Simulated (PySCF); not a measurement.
# C3H7BrO at 2 levels of theory: results, times and hardware

C3H7BrO (SMILES COCCBr) has 12 atoms, and is taken here as neutral and with spin multiplicity 1. An NMR calculation at the WP04/pcSseg-1 level (144 basis functions) took 30 s in PySCF, on 1 thread of an AMD EPYC. Every run below took under a minute.

Neighbour distances: C–Br 1.94 Å, C–O 1.39 Å, C–C 1.51 Å, C–H 1.10 to 1.11 Å. NMR calculation, computed with PySCF 2.14.0 (with in-house routines). Settings: pcSseg-1 (144 functions); density fitting; continuum solvent, chloroform. WP04 took 30 s on 1 thread of an AMD EPYC. Result: mean C shielding 112.8 ppm, mean H shielding 28.29 ppm, HOMO–LUMO gap 6.73 eV.

Another geometry was used too. Neighbour distances: C–Br 1.94 Å, C–O 1.41 Å, C–C 1.52 Å, C–H 1.09 to 1.10 Å. NMR calculation, computed with PySCF 2.14.0 (with in-house routines). Settings: pcSseg-1 (144 functions); density fitting. KT2 took 18 s on 1 thread of an AMD EPYC 7B13 (Zen 3). Result: mean C shielding 124.7 ppm, mean H shielding 28.03 ppm, HOMO–LUMO gap 5.21 eV.

Each time is the wall time of a single run on a shared host, where other jobs can slow it. Results belong to these settings; their convergence is not shown here.
